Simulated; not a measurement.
# How long does HSE06 take for Ga20As20?

The system is a slab of composition Ga20As20. A run at the HSE06-D3(BJ) level (40 atoms, 3×2×1 k mesh) needed 2.1 min, on one NVIDIA H100 GPU and 2 threads of an AMD EPYC 7R13 (Zen 3). Every run below took under five minutes.

Cell: 40 atoms, edges of 7.995, 11.306 and 23.495 Å, angles of 90°. Single points, run with an electronic-structure code. Settings: a 3×2×1 k mesh; no spin polarisation. Hardware for each run: one NVIDIA H100 GPU and 2 threads of an AMD EPYC 7R13 (Zen 3).

| Method | Basis | Gap (eV) | Largest force (eV/Å) | Wall time | Notes |
| --- | --- | --- | --- | --- | --- |
| LDA | PAW, 420 eV | 0.14 | 1.563 | 24 s | also forces |
| PBE | PAW, 420 eV | 0.25 | 1.443 | 27 s | also forces |
| r²SCAN | PAW, 500 eV | 0.49 | 1.571 | 22 s | also forces |
| HSE06-D3(BJ) | PAW, 420 eV | 0.86 | – | 2.1 min |  |

No ratio to PBE is drawn for r²SCAN or HSE06-D3(BJ), since the runs differ in settings. The gap is 0.61 eV wider with HSE06-D3(BJ) than with PBE. The forces show that the atoms are well away from equilibrium.

Times are wall-clock times, each measured once on a shared host, where other jobs can slow it. Other jobs may have used the GPU too. The times of the program are those of a development build of December 2026. Gaps lie between the cell's highest filled and lowest empty level on the k mesh. Results belong to these settings; their convergence is not shown here.
